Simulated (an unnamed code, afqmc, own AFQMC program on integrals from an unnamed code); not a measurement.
# Timings for TiN: PBE, CCSDT(Q) and more

TiN has 2 atoms, and is taken here with a charge of +1 and with spin multiplicity 1. A run at the CCSDT(Q)/def2-TZVPP level (95 basis functions) needed 61 s in the unnamed code, on 1 thread of an Arm Neoverse V2.

Neighbour distances: Ti–N 1.51 Å. The geometry need not be a minimum. Single points, run with the unnamed code.

| Method | Basis | Energy (hartree) | Correlation energy (hartree) | Wall time | Hardware | Notes |
| --- | --- | --- | --- | --- | --- | --- |
| PBE | def2-TZVPP (95 functions) | −903.62127 | – | 2.4 s | 1 thread, Arm Neoverse V2 | unrestricted |
| r²SCAN | def2-TZVPP (95 functions) | −903.83047 | – | 6.0 s | 1 thread, Arm Neoverse V2 | unrestricted; also forces |
| HF | def2-TZVPP (95 functions) | −902.53123 | – | 15 s | 1 thread, Arm Neoverse V2 | unrestricted |
| B3LYP | def2-TZVPP (95 functions) | −903.90086 | – | 3.1 s | 1 thread, Arm Neoverse V2 | unrestricted |
| BHLYP | def2-TZVPP (95 functions) | −903.80583 | – | 6.5 s | 1 thread, Arm Neoverse V2 | unrestricted |
| ωB97M-V | def2-TZVPP (95 functions) | −903.81689 | – | 11 s | 1 thread, Arm Neoverse V2 | unrestricted; also forces |
| B2PLYP | def2-TZVPP (95 functions) | −903.62437 | – | 7.5 s | 1 thread, Arm Neoverse V2 | 10 frozen orbitals; unrestricted |
| RPA@PBE | def2-TZVPP (95 functions) | −903.00269 | −0.51237 | 3.5 s | 1 thread, Arm Neoverse V2 | 10 frozen orbitals; unrestricted |
| SC-NEVPT2(2,2) | def2-SVP (45 functions) | −902.67061 | – | 1.8 s | 1 thread, Arm Neoverse V1 | frozen core |
| CCSD(T) | def2-TZVPP (95 functions) | −902.88679 | −0.36158 | 10 s | 1 thread, Arm Neoverse V2 | 10 frozen orbitals; also forces |
| CCSD(T) | def2-QZVPP (150 functions) | −902.91849 | −0.37561 | 8.5 s | 1 × NVIDIA H100 + 2 threads, AMD EPYC 7R13 (Zen 3) | 10 frozen orbitals |
| CCSDT(Q) | def2-TZVPP (95 functions) | −902.88975 | −0.36455 | 61 s | 1 thread, Arm Neoverse V2 | 10 frozen orbitals |
| CCSDTQ | def2-SVP (45 functions) | −902.66729 | −0.32001 | 32 s | 1 × NVIDIA H100 + 2 threads, AMD EPYC 7R13 (Zen 3) | 10 frozen orbitals |

No ratio to PBE/def2-TZVPP is drawn for the higher levels, because of different hardware or settings or searches for a lower state. ⟨S²⟩ of the unrestricted determinant reaches 0.66, against 0.00 for a pure spin state. CCSDT(Q)/def2-TZVPP lies 2.96 millihartree below CCSD(T)/def2-TZVPP. The T1 diagnostic reaches 0.047, so coupled cluster is less dependable here than usual. A busy host probably lengthened the run of CCSDTQ/def2-SVP.

The geometry is the same as above. Single point, computed with afqmc (an in-house AFQMC program). Settings: def2-TZVP (76 functions); 8 correlated electrons; integrals made beforehand. AFQMC/HF (phaseless, with the HF trial state; statistical error 2.55 millihartree) result: energy −902.87862 hartree.

Another geometry was used too. Neighbour distances: Ti–N 1.54 Å. Single points, computed with the unnamed code. Settings: def2-SVP (45 functions); unrestricted. Hardware for each run: 1 thread of an Arm Neoverse V2.

| Method | Energy (hartree) | Correlation energy (hartree) | Wall time | Notes |
| --- | --- | --- | --- | --- |
| PBE | −903.44958 | – | 3.7 s |  |
| MP2 | −902.57419 | −0.21516 | 8.0 s | 10 frozen orbitals |

No ratio is drawn from the two times, because of searches for a lower state. ⟨S²⟩ of the unrestricted determinant reaches 1.13, against 0.00 for a pure spin state.

The CCSDT(Q)/def2-TZVPP run was launched with `dft run in.yaml --threads 1 --pin off --events-out ev --progress --plain --max-ram 2393MiB`.

Times are wall-clock times, each measured once on a host shared with other jobs, which makes it rough. Other jobs may have used the GPU too. The unnamed code was a development build of December 2026, and later builds may differ in speed. Unless noted, its times include a search for a lower state from other starts. Results belong to these settings; their convergence is not shown here.
